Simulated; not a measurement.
# The cost of calculations on SnClF

SnClF has 3 atoms, and is taken here with a charge of −1 and with spin multiplicity 2. A run at the full CI/STO-3G level (41 basis functions) needed 1.5 s, on 1 thread of an Arm Neoverse V1. Every run below took under a minute.

Neighbour distances: Sn–Cl 2.36 Å, Sn–F 1.94 Å. Single points, computed with an electronic-structure code. Settings: STO-3G (41 functions); unrestricted. Each one ran with 1 thread of an Arm Neoverse V1.

| Method | Energy (hartree) | Correlation energy (hartree) | Wall time | Notes |
| --- | --- | --- | --- | --- |
| PBE | −6517.93023 | – | 3.6 s |  |
| SVWN5 | −6510.92495 | – | 2.6 s |  |
| r²SCAN | −6518.99864 | – | 11 s |  |
| HF | −6515.84547 | – | 1.1 s |  |
| B3LYP | −6518.82323 | – | 4.5 s |  |
| HSE06 | −6518.36655 | – | 5.1 s |  |
| ωB97M-V | −6519.00492 | – | 41 s |  |
| B2PLYP | −6518.08971 | – | 4.8 s | 24 frozen orbitals |
| MP2 | −6515.87672 | −0.03125 | 1.1 s | 24 frozen orbitals |
| RPA@PBE | −6515.92004 | −0.10931 | 4.8 s | 24 frozen orbitals |
| CCSD(T) | −6515.88844 | −0.04297 | 1.8 s | 24 frozen orbitals |
| CCSDT | −6515.88895 | −0.04348 | 2.4 s | 24 frozen orbitals |
| CCSDT(Q) | −6515.88916 | −0.04369 | 3.6 s | 24 frozen orbitals |
| full CI | −6515.88905 | – | 1.5 s | 24 frozen orbitals |

No ratio to PBE is drawn for the higher levels, because of different settings or searches for a lower state. CCSDT(Q) lies 0.72 millihartree below CCSD(T).

The full CI run was launched with `dft run molecule.yaml --threads 1 --pin off --max-ram 2610MiB --events-out events.jsonl --progress --plain --runs-dir runs`.

Each time is the wall time of a single run on a shared host, where other jobs can slow it. The program was a development build of December 2026, and later builds may differ in speed. Unless noted, its times include a search for a lower state from other starts. Results belong to these settings; their convergence is not shown here.
